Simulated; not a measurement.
# The cost of calculations on C2HAlLi

C2HAlLi has 5 atoms, and is taken here as neutral and with spin multiplicity 2. A run at the r²SCAN-D4/def2-SVP level (60 basis functions) finished in 1.9 s, on 2 threads of an Arm Neoverse V1.

Neighbour distances include: Al–C 1.94 to 2.26 Å, Li–Al 2.72 Å, C–C 1.27 Å, Li–C 1.91 Å. Single points, computed with an electronic-structure code. Settings: unrestricted. Hardware for each run: 2 threads of an Arm Neoverse V1.

| Method | Basis | Energy (hartree) | Wall time | Notes |
| --- | --- | --- | --- | --- |
| r²SCAN-D4 | def2-SVP (60 functions) | −326.42402 | 1.9 s | no search from other starts |
| HF | STO-3G (25 functions) | −321.59872 | 0.20 s |  |

No ratio is drawn from the two times, since the runs differ in settings.

The r²SCAN-D4/def2-SVP run was launched with `dft run input.yaml --threads 2 --pin off --max-ram 4350MiB --events-out events.jsonl --progress --plain --runs-dir runs`.

Each time is the wall time of a single run on a shared host, where other jobs can slow it. The program was a development build of December 2026, and later builds may differ in speed. Unless noted, its times include a search for a lower state from other starts. Results belong to these settings; their convergence is not shown here.
